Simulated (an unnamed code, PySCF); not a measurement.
# C3H11NSSi: results and run times by method

C3H11NSSi (SMILES CS[SiH2]N(C)C) has 17 atoms, and is taken here as neutral and with spin multiplicity 1. A TDDFT calculation at the PBE0/def2-SVPD level (219 basis functions) took 37 s in PySCF, on 1 thread of an Arm Neoverse V1.

Neighbour distances include: Si–S 2.14 Å, C–S 1.81 Å, Si–N 1.70 Å, C–N 1.44 Å. TDDFT calculations with polarisability, computed with PySCF 2.14.0 (with in-house routines). Settings: density fitting.
- OPBE (pcSseg-1, 171 functions; 3 singlets): 30 s on 1 thread of an AMD EPYC 9R14 (Zen 4); lowest singlet excitation 4.70 eV, HOMO–LUMO gap 4.66 eV
- PBE0 (def2-SVPD, 219 functions; 6 singlets and 2 triplets; also fields on a grid): 37 s on 1 thread of an Arm Neoverse V1; lowest singlet excitation 5.28 eV, HOMO–LUMO gap 6.48 eV

No cost ratio is given, since the runs differ in hardware and settings.

Another geometry was used too. Neighbour distances include: Si–S 2.16 Å, C–S 1.82 Å, Si–N 1.71 Å, C–N 1.44 Å. Single point, run with the unnamed code. Settings: def2-SVP (147 functions); no search from other starts. r²SCAN-D4 result: energy −862.89872 hartree.

The r²SCAN-D4/def2-SVP run was launched with `dft run input.yaml --threads 4 --pin off --max-ram 7830MiB --events-out events.jsonl --progress --plain --runs-dir runs`.

Each time is the wall time of a single run on a host shared with other jobs, which makes it rough. The unnamed code was a development build of December 2026. Results belong to these settings; their convergence is not shown here.
